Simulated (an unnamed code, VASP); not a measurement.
# HfTiTe4 at 2 levels of theory: results, times and hardware

The system is a crystal of composition HfTiTe4. A relaxation of cell and atoms at the r²SCAN+rVV10 level (6 atoms, 6×6×6 k mesh) finished in 4.0 min in the unnamed code, on 2 threads of an AMD EPYC 7R13 (Zen 3).

Starting cell: 6 atoms, space group I-4, edges of 7.087 Å, angles of 129.2°, 129.2° and 74.7°, 34.69 Å³ per atom. Relaxation of cell and atoms, computed with the unnamed code. Settings: plane waves to 500 eV with PAW; a 6×6×6 k mesh; no spin polarisation. r²SCAN+rVV10 took 4.0 min on 2 threads of an AMD EPYC 7R13 (Zen 3). Result: relaxed volume 36.51 Å³/atom, gap 1.04 eV.

The cell is the same as at the start above. Single point with forces and stress, computed with VASP 6.6.1. Settings: plane waves to 500 eV with PAW (Hf_pv, Te, Ti_sv); a 6×6×6 k mesh; no spin polarisation; PBEsol. Result: gap 0.72 eV, pressure 0.0 GPa, largest force 0.017 eV/Å.

The r²SCAN+rVV10 run was launched with `dft run input.yaml --threads 2 --pin off --max-ram 18432MiB --backend cpu --events-out ev --progress --plain --runs-dir out`.

Each time is the wall time of a single run on a shared host, where other jobs can slow it. The times of the unnamed code are those of a development build of December 2026. Gaps are read on the k mesh, which can miss the band edges. The results hold for the settings shown, and need not be converged.
